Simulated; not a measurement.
# The cost of calculations on C3H3ClFInO2

C3H3ClFInO2 has 11 atoms, and is taken here with a charge of +1 and with spin multiplicity 2. A run at the CCSD(T)/def2-TZVPP level (320 basis functions) needed 2.2 min, on one NVIDIA H100 GPU and 2 threads of an AMD EPYC 7R13 (Zen 3). Every run below took under five minutes.

Neighbour distances include: In–Cl 2.30 Å, In–F 1.93 Å, In–O 2.10 Å, C–O 1.27 Å. Single points, computed with an electronic-structure code. Settings: unrestricted; core potential. Each run used one NVIDIA H100 GPU and 2 threads of an AMD EPYC 7R13 (Zen 3).

| Method | Basis | Energy (hartree) | Correlation energy (hartree) | Wall time | Notes |
| --- | --- | --- | --- | --- | --- |
| PBE-D4 | def2-TZVPP (320 functions) | −1016.10718 | – | 22 s |  |
| r²SCAN-D4 | def2-TZVPP (320 functions) | −1016.54329 | – | 23 s |  |
| B3LYP-D4 | def2-TZVPP (320 functions) | −1016.76628 | – | 15 s |  |
| PBE0-D4 | def2-TZVPP (320 functions) | −1016.13171 | – | 10 s |  |
| ωB97M-V | def2-TZVPP (320 functions) | −1016.49048 | – | 19 s |  |
| B2PLYP | def2-TZVPP (320 functions) | −1016.07974 | – | 12 s | 15 frozen orbitals |
| MP2 | def2-QZVPP (584 functions) | −1015.09896 | −1.87167 | 18 s | 15 frozen orbitals |
| CCSD(T) | def2-TZVPP (320 functions) | −1014.87583 | −1.68022 | 2.2 min | 15 frozen orbitals |

No ratio to PBE-D4/def2-TZVPP is drawn for the higher levels, because of different settings or searches for a lower state. ⟨S²⟩ of the unrestricted determinant reaches 0.97, against 0.75 for a pure spin state.

The CCSD(T)/def2-TZVPP run was launched with `dft run in.yaml --threads 2 --pin off --events-out ev --progress --plain --max-ram 32768MiB --backend cuda --devices 0, --max-vram 18GiB`.

Each time is the wall time of a single run on a shared host, where other jobs can slow it. Other jobs may have used the GPU too. The program was a development build of December 2026, and later builds may differ in speed. Unless noted, its times include a search for a lower state from other starts. Results belong to these settings; their convergence is not shown here.
